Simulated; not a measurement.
# How long does CCSD(T) take for Al4H?

Al4H has 5 atoms, and is taken here with a charge of −1 and with spin multiplicity 1. A run at the CCSD(T)/def2-TZVPD level (181 basis functions) finished in 13 s, on 4 threads of an Arm Neoverse V1, building on an earlier run.

Neighbour distances: Al–Al 2.61 Å. No bond of normal length joins Al4 and H, which come within 2.05 Å. Single points, run with an electronic-structure code. Settings: def2-TZVPD (181 functions); no search from other starts; started from an earlier run. Each one ran with 4 threads of an Arm Neoverse V1.
- PBE-D4: 1.8 s; energy −969.83203 hartree, HOMO–LUMO gap 1.09 eV
- r²SCAN-D4: 4.1 s; energy −970.23831 hartree, HOMO–LUMO gap 1.23 eV
- PBE0-D4: 2.6 s; energy −969.90253 hartree, HOMO–LUMO gap 2.15 eV
- CCSD(T) (20 frozen orbitals): 13 s; energy −968.58867 hartree, correlation energy −0.39006 hartree

No ratio to PBE-D4 is drawn for r²SCAN-D4, PBE0-D4 or CCSD(T), because of a start from an earlier run.

The CCSD(T) run was launched with `dft run in.yaml --threads 4 --pin off --events-out ev --progress --plain --max-ram 3916MiB`.

Each time is the wall time of a single run on a shared host, where other jobs can slow it. The times of the program are those of a development build of December 2026. The results hold for the settings shown, and need not be converged.
